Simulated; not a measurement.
# Timings for W5: PBE, RPA@PBE and more

W5 has 5 atoms, and is taken here as neutral and with spin multiplicity 1. A run at the RPA@PBE/def2-TZVP level (200 basis functions) finished in 25 s, on 4 threads of an Arm Neoverse V2, building on an earlier run. Every run below took under a minute.

Neighbour distances: W–W 2.32 to 3.74 Å. Single points, computed with an electronic-structure code. Settings: def2-TZVP (200 functions); no search from other starts; core potential; started from an earlier run. Each one ran with 4 threads of an Arm Neoverse V2.

| Method | Energy (hartree) | Correlation energy (hartree) | HOMO–LUMO gap (eV) | Dipole (D) | Wall time | Notes |
| --- | --- | --- | --- | --- | --- | --- |
| PBE-D4 | −335.61703 | – | 0.18 | – | 4.3 s |  |
| r²SCAN-D4 | −335.50492 | – | 0.29 | 0.15 | 9.5 s | also forces |
| PBE0-D4 | −335.25788 | – | 1.33 | – | 8.0 s |  |
| PBE-QIDH | −334.77486 | – | – | – | 14 s | no frozen orbitals |
| MP2 | −334.08473 | −2.63913 | – | – | 19 s | no frozen orbitals |
| RPA@PBE | −334.19247 | −2.85664 | – | – | 25 s | no frozen orbitals |

No ratio to PBE-D4 is drawn for the higher levels, because of different settings or a start from an earlier run.

The RPA@PBE run was launched with `dft run in.yaml --threads 4 --pin off --events-out ev --progress --plain --max-ram 4787MiB`.

Each time is the wall time of a single run on a host shared with other jobs, which makes it rough. The program was a development build of December 2026, and later builds may differ in speed. The results hold for the settings shown, and need not be converged.
